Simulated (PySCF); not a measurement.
# What PBE and B3LYP cost for C9H21N3Si

C9H21N3Si (SMILES CCCC[Si](C)(C)CCCN=[N+]=[N-]) has 34 atoms, and is taken here as neutral and with spin multiplicity 1. An NMR calculation at the B3LYP/pcSseg-1 level (333 basis functions) needed 2.4 min in PySCF, on 1 thread of an Intel Xeon Platinum 8375C (Ice Lake). Every run below took under five minutes.

Neighbour distances include: Si–C 1.91 to 1.92 Å, N–N 1.13 to 1.18 Å, C–N 1.43 Å, C–C 1.52 to 1.53 Å. NMR calculations, run with PySCF 2.14.0 (with in-house routines). Settings: pcSseg-1 (333 functions); density fitting. Each run used 1 thread of an Intel Xeon Platinum 8375C (Ice Lake).

| Method | Mean C shielding (ppm) | Mean H shielding (ppm) | HOMO–LUMO gap (eV) | Wall time | Notes |
| --- | --- | --- | --- | --- | --- |
| PBE | 159.9 | 30.63 | 4.69 | 3.5 min |  |
| B3LYP | 159.4 | 30.87 | 6.45 | 2.4 min |  |
| PBE0 | 165.6 | 30.76 | 6.94 | 3.4 min | also fields on a grid |

At the same numerical settings on the same kind of machine, B3LYP took about 0.68 times as long as PBE. A ratio under one can come from fewer iterations or a quieter host. No ratio to PBE is drawn for PBE0, since the runs differ in settings.

Each time is the wall time of a single run on a shared host, where other jobs can slow it. The results hold for the settings shown, and need not be converged.
